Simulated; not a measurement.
# AlBN: results and run times by method

AlBN has 3 atoms, and is taken here as neutral and with spin multiplicity 6, which need not be its ground state. A run at the CCSDT(Q)/cc-pVTZ level (94 basis functions) took 15 s, on one NVIDIA H100 GPU and 2 threads of an AMD EPYC 7R13 (Zen 3).

Neighbour distances: Al–B 2.04 Å, B–N 1.33 Å. Single points, run with an electronic-structure code. Settings: cc-pVTZ (94 functions); unrestricted.

| Method | Energy (hartree) | Correlation energy (hartree) | Wall time | Hardware | Notes |
| --- | --- | --- | --- | --- | --- |
| PBE | −321.52022 | – | 7.0 s | 1 × NVIDIA H100 + 2 threads, AMD EPYC 7R13 (Zen 3) |  |
| r²SCAN | −321.69685 | – | 3.7 s | 1 × NVIDIA H100 + 2 threads, AMD EPYC 7R13 (Zen 3) |  |
| HF | −320.88038 | – | 3.4 s | 1 thread, AMD EPYC 7R13 (Zen 3) |  |
| B3LYP | −321.77818 | – | 4.6 s | 1 × NVIDIA H100 + 2 threads, AMD EPYC 7R13 (Zen 3) |  |
| HSE06 | −321.54308 | – | 4.5 s | 1 × NVIDIA H100 + 2 threads, AMD EPYC 7R13 (Zen 3) |  |
| ωB97M-V | −321.71280 | – | 8.0 s | 1 × NVIDIA H100 + 2 threads, AMD EPYC 7R13 (Zen 3) |  |
| B2PLYP | −321.57322 | – | 4.6 s | 1 × NVIDIA H100 + 2 threads, AMD EPYC 7R13 (Zen 3) | 7 frozen orbitals |
| RPA@PBE | −321.31513 | −0.46289 | 5.5 s | 1 × NVIDIA H100 + 2 threads, AMD EPYC 7R13 (Zen 3) | 7 frozen orbitals |
| CCSD(T) | −321.15010 | −0.26971 | 4.9 s | 1 × NVIDIA H100 + 2 threads, AMD EPYC 7R13 (Zen 3) | 7 frozen orbitals |
| CCSDT(Q) | −321.15285 | −0.27246 | 15 s | 1 × NVIDIA H100 + 2 threads, AMD EPYC 7R13 (Zen 3) | 7 frozen orbitals |

No ratio to PBE is drawn for the higher levels, because of searches for a lower state. CCSDT(Q) lies 2.75 millihartree below CCSD(T). A busy host probably lengthened the runs of PBE, r²SCAN and HSE06.

The CCSDT(Q) run was launched with `dft run in.yaml --threads 2 --pin off --events-out ev --progress --plain --max-ram 16896MiB --backend cuda --devices 0, --max-vram 18GiB`.

Times are wall-clock times, each measured once on a shared host, where other jobs can slow it. Other jobs may have used the GPU too. The times of the program are those of a development build of December 2026. Unless noted, its times include a search for a lower state from other starts. Results belong to these settings; their convergence is not shown here.
